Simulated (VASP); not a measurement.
# The cost of calculations on HoZn

The system is a crystal of composition HoZn. A run at the r²SCAN level (2 atoms, 9×9×9 k mesh) needed 15 min in VASP, with 1 MPI rank on an AMD EPYC (Zen 5).

Cell: 2 atoms, space group Pm-3m, edges of 3.548 Å, angles of 90°, 22.33 Å³ per atom. Single points, run with VASP 6.6.1.

| Method | Basis | k mesh | Gap (eV) | Pressure (GPa) | Net moment (μB) | Wall time | Hardware | Notes |
| --- | --- | --- | --- | --- | --- | --- | --- | --- |
| PBE | PAW (Ho, Zn), 600 eV | 8×8×8 | none | 2.8 | 3.52 | 93 s | 1 MPI rank, Intel Xeon 6975P-C (Granite Rapids) | spin-polarised; also populations and fields on a grid |
| PBEsol+U | PAW (Ho, Zn), 600 eV | 8×8×8 | none | −1.5 | – | 62 s | 1 MPI rank, Intel Xeon (Emerald Rapids) | U = 6 eV on Ho; no spin polarisation |
| r²SCAN | PAW (Ho, Zn), 800 eV | 9×9×9 | none | 1.9 | 3.68 | 15 min | 1 MPI rank, AMD EPYC (Zen 5) | spin-polarised; also populations |
| r²SCAN | PAW (Ho, Zn), 800 eV | 10×10×10 | none | 1.8 | 3.53 | 19 min | 1 MPI rank, AMD EPYC (Zen 5) | spin-polarised; also populations |

No ratio to PBE is drawn for r²SCAN (9×9×9 mesh) or r²SCAN (10×10×10 mesh), since the runs differ in hardware and settings. The times of r²SCAN (9×9×9 mesh) and r²SCAN (10×10×10 mesh) include a first step with PBE, which took 4.9 min and 5.8 min.

Each step of the r²SCAN (9×9×9 mesh) run was launched with `mpirun -np 1 vasp_std > vasp.out`.

Each time is the wall time of a single run on a host shared with other jobs, which makes it rough. Some runs may not have reached the lowest state. Results belong to these settings; their convergence is not shown here.
